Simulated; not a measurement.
# Timings for NiGa4O3: PBE and r²SCAN

The system is a crystal of composition NiGa4O3. A run at the r²SCAN level (8 atoms, 6×6×6 k mesh) needed 56 s, on 1 thread of an Intel Xeon at 2.5 GHz (Skylake/Cascade Lake). Every run below took under five minutes.

Cell: 8 atoms, space group P-43m, edges of 4.960 Å, angles of 90°, 15.26 Å³ per atom. Single points with forces and stress, run with an electronic-structure code. Settings: a 6×6×6 k mesh; no spin polarisation. Each one ran with 1 thread of an Intel Xeon at 2.5 GHz (Skylake/Cascade Lake).

| Method | Basis | Gap (eV) | Pressure (GPa) | Largest force (eV/Å) | Wall time | Notes |
| --- | --- | --- | --- | --- | --- | --- |
| PBE | PAW, 420 eV | none | 0.0 | 0.000 | 4.4 min | also bands on a path, DOS, Bader charges and populations |
| r²SCAN | PAW, 500 eV | none | −4.6 | 0.142 | 56 s |  |

No ratio is drawn from the two times, since the runs differ in settings.

The r²SCAN run was launched with `dft run input.yaml --threads 1 --pin off --max-ram 2560MiB --backend cpu --events-out ev --progress --plain --runs-dir out`.

Each time is the wall time of a single run on a shared host, where other jobs can slow it. The times of the program are those of a development build of December 2026. The results hold for the settings shown, and need not be converged.
